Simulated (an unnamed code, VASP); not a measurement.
# InAlSbAs at 3 levels of theory: results, times and hardware

The system is an interface cell of composition InAlSbAs.

Cell: 4 atoms, edges of 4.304, 4.304 and 6.114 Å, angles of 90°. Single points with forces, populations and analysis of states, computed with the unnamed code. Settings: a 4×4×2 k mesh; no spin polarisation. Hardware for each run: one NVIDIA GB300 GPU and 8 threads of an Arm Neoverse V2.

| Method | Basis | Gap (eV) | Largest force (eV/Å) |
| --- | --- | --- | --- |
| r²SCAN | PAW, 500 eV | 0.68 | 0.074 |
| HSE06 | PAW, 420 eV | 0.94 | 0.048 |

The cell is the same as above. Single points with forces and stress, computed with VASP 6.6.1. Settings: no spin polarisation.

| Method | Basis | k mesh | Gap (eV) | Largest force (eV/Å) | Wall time | Hardware | Notes |
| --- | --- | --- | --- | --- | --- | --- | --- |
| PBEsol | PAW (Al, As, In_d, Sb), 400 eV | 6×6×4 | 0.25 | 0.029 | 54 s | 1 MPI rank, Intel Xeon Platinum 8488C (Sapphire Rapids) | also fields on a grid |
| r²SCAN | PAW (Al, As, In_d, Sb), 440 eV | 4×4×2 | 0.67 | 0.083 | 71 s | 1 MPI rank, Intel Xeon Platinum 8488C (Sapphire Rapids) | also fields on a grid |
| HSE06 | PAW (Al, As, In_d, Sb), 400 eV | 4×4×2 | 0.95 | 0.068 | 17 min | 1 MPI rank, Intel Xeon Platinum 8375C (Ice Lake) |  |

No ratio to PBEsol is drawn for r²SCAN or HSE06, since the runs differ in hardware or settings. The times of r²SCAN and HSE06 include a first step with PBE, which took 16 s and 18 s. A busy host probably lengthened the run of PBEsol.

Each step of the HSE06 (VASP) run was launched with `mpirun -np 1 vasp_std > vasp.out`.

Each time is the wall time of a single run on a shared host, where other jobs can slow it. Gaps lie between the cell's highest filled and lowest empty level on the k mesh. Results belong to these settings; their convergence is not shown here.
